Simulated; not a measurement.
# What r²SCAN and PBE0 cost for Si2H4O3

Si2H4O3 has 9 atoms, and is taken here as neutral and with spin multiplicity 3, which need not be its ground state. A run at the PBE0/def2-TZVPD level (242 basis functions) took 1.8 min, on 2 threads of an AMD EPYC (Zen 3). Every run below took under five minutes.

Neighbour distances: Si–Si 2.41 Å, Si–O 1.64 to 1.70 Å, Si–H 1.47 to 1.49 Å, O–H 0.96 Å. Single point, computed with an electronic-structure code. Settings: def2-TZVPD (242 functions); unrestricted. PBE0 took 1.8 min on 2 threads of an AMD EPYC (Zen 3). Result: energy −806.66774 hartree.

Another geometry was used too. Neighbour distances: Si–Si 2.40 Å, Si–O 1.60 to 1.67 Å, Si–H 1.43 to 1.45 Å, O–H 0.96 Å. Single point, computed with an electronic-structure code. Settings: def2-SVP (98 functions); unrestricted; no search from other starts. r²SCAN-D4 took 14 s on 2 threads of an AMD EPYC (Zen 3). Result: energy −806.46886 hartree.

The PBE0/def2-TZVPD run was launched with `dft run input.yaml --threads 2 --pin off --max-ram 4350MiB --events-out events.jsonl --progress --plain --runs-dir runs`.

Each time is the wall time of a single run on a host shared with other jobs, which makes it rough. The program was a development build of December 2026, and later builds may differ in speed. Unless noted, its times include a search for a lower state from other starts. The results hold for the settings shown, and need not be converged.
